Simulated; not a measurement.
# How long does CCSD(T) take for C2H8AlN?

C2H8AlN has 12 atoms, and is taken here as neutral and with spin multiplicity 1. A run at the CCSD(T)/def2-TZVPP level (247 basis functions) needed 1.9 min, on 4 threads of an Intel Xeon at 2.5 GHz. Every run below took under five minutes.

Neighbour distances include: Al–N 1.94 Å, Al–C 1.85 Å, C–N 1.46 Å, Al–H 1.58 to 1.88 Å. The geometry comes from a search for a transition state. Single points, run with an electronic-structure code. Each run used 4 threads of an Intel Xeon at 2.5 GHz.

| Method | Basis | Energy (hartree) | Correlation energy (hartree) | HOMO–LUMO gap (eV) | Wall time | Notes |
| --- | --- | --- | --- | --- | --- | --- |
| BLYP-D4 | def2-TZVPP (247 functions) | −378.14001 | – | – | 3.6 s |  |
| PBE-D4 | def2-TZVPP (247 functions) | −377.87667 | – | – | 3.2 s |  |
| B97M-V | def2-TZVPP (247 functions) | −378.12199 | – | – | 10 s |  |
| r²SCAN-D4 | def2-TZVPP (247 functions) | −378.08035 | – | – | 5.5 s |  |
| HF | STO-3G (32 functions) | −372.06864 | – | – | 0.25 s |  |
| B3LYP-D4 | def2-TZVPP (247 functions) | −378.23214 | – | – | 4.4 s |  |
| PBE0-D4 | def2-TZVPP (247 functions) | −377.91242 | – | 4.29 | 4.3 s |  |
| ωB97M-V | def2-TZVPP (247 functions) | −378.08924 | – | – | 12 s |  |
| PBE-QIDH | def2-TZVPP (247 functions) | −377.79633 | – | – | 9.6 s | 8 frozen orbitals |
| MP2 | def2-QZVPP (481 functions) | −377.45040 | −0.72264 | – | 36 s | 8 frozen orbitals |
| RPA@PBE | def2-TZVPP (247 functions) | −377.81643 | −1.14812 | – | 11 s | 8 frozen orbitals |
| CCSD(T) | def2-TZVPP (247 functions) | −377.46152 | −0.74769 | – | 1.9 min | 8 frozen orbitals |

On like hardware and at like settings, PBE-QIDH/def2-TZVPP took about 2.9 times as long as PBE-D4/def2-TZVPP, RPA@PBE/def2-TZVPP about 3.3 times and CCSD(T)/def2-TZVPP about 35 times. No ratio to PBE-D4/def2-TZVPP is drawn for MP2/def2-QZVPP, since the runs differ in settings.

The CCSD(T)/def2-TZVPP run was launched with `dft run in.yaml --threads 4 --pin off --events-out ev --progress --plain --max-ram 9574MiB`.

Times are wall-clock times, each measured once on a shared host, where other jobs can slow it. The times of the program are those of a development build of December 2026. Unless noted, its times include a search for a lower state from other starts. The results hold for the settings shown, and need not be converged.
